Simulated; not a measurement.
Timings for MoGe: PBE, RPA@PBE and more

MoGe has 2 atoms, and is taken here with a charge of +1 and with spin multiplicity 2. A run at the RPA@PBE/def2-TZVPP level (104 basis functions) needed 36 s, on one NVIDIA H100 GPU and 2 threads of an AMD EPYC 7R13 (Zen 3).

Neighbour distances: Mo–Ge 2.32 Å. Single points, computed with an electronic-structure code. Settings: def2-TZVPP (104 functions); unrestricted; core potential.

Method     Energy (hartree)  Correlation energy (hartree)  Wall time  Hardware                                            Notes
PBE        −2144.52597       –                             75 s       1 × NVIDIA H100 + 2 threads, AMD EPYC 7R13 (Zen 3)
r²SCAN     −2144.83145       –                             44 s       1 × NVIDIA H100 + 2 threads, AMD EPYC 7R13 (Zen 3)  also forces
HF         −2142.61240       –                             69 s       1 thread, AMD EPYC 7R13 (Zen 3)
B3LYP      −2144.88047       –                             29 s       1 × NVIDIA H100 + 2 threads, AMD EPYC 7R13 (Zen 3)
CAM-B3LYP  −2144.87234       –                             25 s       1 × NVIDIA H100 + 2 threads, AMD EPYC 7R13 (Zen 3)
ωB97M-V    −2144.59907       –                             49 s       1 × NVIDIA H100 + 2 threads, AMD EPYC 7R13 (Zen 3)  also forces
B2PLYP     −2144.21926       –                             32 s       1 × NVIDIA H100 + 2 threads, AMD EPYC 7R13 (Zen 3)  18 frozen orbitals
RPA@PBE    −2142.92987       −0.41841                      36 s       1 × NVIDIA H100 + 2 threads, AMD EPYC 7R13 (Zen 3)  18 frozen orbitals

No ratio to PBE is drawn for the higher levels, because of different settings or searches for a lower state. ⟨S²⟩ of the unrestricted determinant reaches 3.21, against 0.75 for a pure spin state.

Another geometry was used too. Neighbour distances: Mo–Ge 2.44 Å. Single points, run with an electronic-structure code. Settings: def2-SVP (63 functions); unrestricted; core potential. Hardware for each run: 1 thread of an Arm Neoverse V1.

Method  Energy (hartree)  Correlation energy (hartree)  Wall time  Notes
PBE     −2144.23737       –                             72 s
MP2     −2142.44313       −0.11140                      35 s       18 frozen orbitals

No cost ratio is given, since the runs differ in settings. ⟨S²⟩ of the unrestricted determinant reaches 3.33, against 0.75 for a pure spin state.

The RPA@PBE/def2-TZVPP run was launched with:
    dft run in.yaml --threads 2 --pin off --events-out ev --progress --plain --max-ram 23808MiB --backend cuda --devices 0, --max-vram 18GiB

Times are wall-clock times, each measured once on a host shared with other jobs, which makes it rough. Other jobs may have used the GPU too. The times of the program are those of a development build of December 2026. Unless noted, its times include a search for a lower state from other starts. The results hold for the settings shown, and need not be converged.
